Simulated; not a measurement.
# Timings for Si2N3H7: HF and r²SCAN

Si2N3H7 (SMILES N=[Si](N)N[SiH3]) has 12 atoms, and is taken here as neutral and with spin multiplicity 1. A run at the r²SCAN-D4/def2-SVP level (113 basis functions) took 6.0 s, on 2 threads of an Intel Xeon at 2.5 GHz (Skylake/Cascade Lake). Every run below took under ten seconds.

Neighbour distances: Si–N 1.62 to 1.73 Å, Si–H 1.46 to 1.47 Å, N–H 1.01 Å. Single points, run with an electronic-structure code. Hardware for each run: 2 threads of an Intel Xeon at 2.5 GHz (Skylake/Cascade Lake).

| Method | Basis | Energy (hartree) | Wall time | Notes |
| --- | --- | --- | --- | --- |
| r²SCAN-D4 | def2-SVP (113 functions) | −747.04741 | 6.0 s | no search from other starts |
| HF | STO-3G (40 functions) | −736.47220 | 1.2 s |  |

No ratio is drawn from the two times, since the runs differ in settings.

The r²SCAN-D4/def2-SVP run was launched with `dft run input.yaml --threads 2 --pin off --max-ram 4350MiB --events-out events.jsonl --progress --plain --runs-dir runs`.

Each time is the wall time of a single run on a host shared with other jobs, which makes it rough. The program was a development build of December 2026, and later builds may differ in speed. Unless noted, its times include a search for a lower state from other starts. The results hold for the settings shown, and need not be converged.
